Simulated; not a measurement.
What PBE and CCSD(T) cost for BSiH4Br

BSiH4Br has 7 atoms, and is taken here as neutral and with spin multiplicity 1. A run at the CCSD(T)/def2-TZVPP level (177 basis functions) finished in 62 s, on 2 threads of an Intel Xeon Platinum 8175M (Skylake). Every run below took under five minutes.

Neighbour distances include: B–Br 2.07 Å, B–Si 1.84 Å, Br–H 1.46 Å, Si–H 1.48 Å. Single points, computed with an electronic-structure code. Settings: def2-TZVPP (177 functions). Each one ran with 2 threads of an Intel Xeon Platinum 8175M (Skylake).

Method     Energy (hartree)  Correlation energy (hartree)  HOMO–LUMO gap (eV)  Wall time  Notes
PBE-D4     −2890.23560       –                             –                   3.2 s
r²SCAN-D4  −2890.75100       –                             –                   4.9 s
B3LYP-D4   −2890.87712       –                             –                   4.6 s
PBE0-D4    −2890.35593       –                             3.96                4.3 s
ωB97M-V    −2890.61534       –                             –                   12 s
CCSD(T)    −2888.84000       −0.58950                      –                   62 s       15 frozen orbitals

At the same numerical settings on the same kind of machine, r²SCAN-D4 took about 1.5 times as long as PBE-D4, ωB97M-V about 3.7 times and CCSD(T) about 19 times.

The CCSD(T) run was launched with:
    dft run in.yaml --threads 2 --pin off --events-out ev --progress --plain --max-ram 4352MiB

Each time is the wall time of a single run on a host shared with other jobs, which makes it rough. The times of the program are those of a development build of December 2026. Unless noted, its times include a search for a lower state from other starts. The results hold for the settings shown, and need not be converged.
